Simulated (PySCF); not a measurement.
How long does PBE0 take for C6H14O?

C6H14O (SMILES COC(C)C(C)C) has 21 atoms, and is taken here as neutral and with spin multiplicity 1. An NMR calculation at the PBE0/pcSseg-1 level (189 basis functions) needed 27 s in PySCF, on 1 thread of an Arm Neoverse V2. Every run below took under a minute.

Neighbour distances: C–O 1.40 to 1.42 Å, C–C 1.53 to 1.54 Å, C–H 1.09 to 1.11 Å. NMR calculations, computed with PySCF 2.14.0 (with in-house routines). Settings: density fitting. Hardware for each run: 1 thread of an Arm Neoverse V2.

Method  Basis                     Mean C shielding (ppm)  Mean H shielding (ppm)  HOMO–LUMO gap (eV)  Wall time  Notes
BP86    pcseg-1 (168 functions)   149.8                   29.98                   6.41                27 s
PBE0    pcSseg-1 (189 functions)  147.0                   29.97                   8.67                27 s       also field gradients

No cost ratio is given, since the runs differ in settings.

Times are wall-clock times, each measured once on a host shared with other jobs, which makes it rough. The results hold for the settings shown, and need not be converged.
